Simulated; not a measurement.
Timings for PbCl2: PBE, PBE0 and more

PbCl2 has 3 atoms, and is taken here with a charge of −1 and with spin multiplicity 2. A run at the PBE0-D4/def2-TZVPD level (148 basis functions) took 2.5 s, on 4 threads of an Arm Neoverse V2. Every run below took under ten seconds.

Neighbour distances: Pb–Cl 2.46 Å. Single points, computed with an electronic-structure code. Settings: def2-TZVPD (148 functions); unrestricted; core potential. Each run used 4 threads of an Arm Neoverse V2.

Method     Energy (hartree)  Wall time  Notes
PBE-D4     −1113.13293       1.8 s      no search from other starts; started from an earlier run
r²SCAN-D4  −1113.50698       4.4 s      no search from other starts; started from an earlier run
PBE0-D4    −1113.17406       2.5 s

No ratio to PBE-D4 is drawn for r²SCAN-D4 or PBE0-D4, because of different settings or a start from an earlier run. The highest filled level lies above zero in at least one run, where the extra charge is then held only by the finite basis.

The PBE0-D4 run was launched with:
    dft run in.yaml --threads 4 --pin off --events-out ev --progress --plain --max-ram 3916MiB

Each time is the wall time of a single run on a shared host, where other jobs can slow it. The program was a development build of December 2026, and later builds may differ in speed. Unless noted, its times include a search for a lower state from other starts. Results belong to these settings; their convergence is not shown here.
